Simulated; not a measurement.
Timings for ReCoN2: PBE and r²SCAN

The system is a crystal of composition ReCoN2. A run at the r²SCAN+U level (8 atoms, 11×11×3 k mesh) finished in 27 min, on 4 threads of an Arm Neoverse V2.

Cell: 8 atoms, space group P6_3/mmc, edges of 2.824, 2.824 and 11.259 Å, angles of 90°, 90° and 120°, 9.72 Å³ per atom. Single points with forces and stress, computed with an electronic-structure code. Settings: an 11×11×3 k mesh; spin-polarised. Each one ran with 4 threads of an Arm Neoverse V2.

Method    Basis        Gap (eV)  Pressure (GPa)  Largest force (eV/Å)  Net moment (μB)  Wall time  Notes
PBE       PAW, 420 eV  none      −1.6            0.267                 4.09             6.0 s
r²SCAN+U  PAW, 500 eV  none      −1.6            1.901                 4.20             27 min     U = 3.5 eV on Co, 6.2 eV on Re; also DOS

No cost ratio is given, since the runs differ in settings.

The r²SCAN+U run was launched with:
    dft run input.yaml --threads 4 --pin off --max-ram 11264MiB --backend cpu --events-out ev --progress --plain --runs-dir out

Each time is the wall time of a single run on a shared host, where other jobs can slow it. The program was a development build of December 2026, and later builds may differ in speed. With spin, its times can include a search for a lower state. Some runs may not have reached the lowest state. The results hold for the settings shown, and need not be converged.
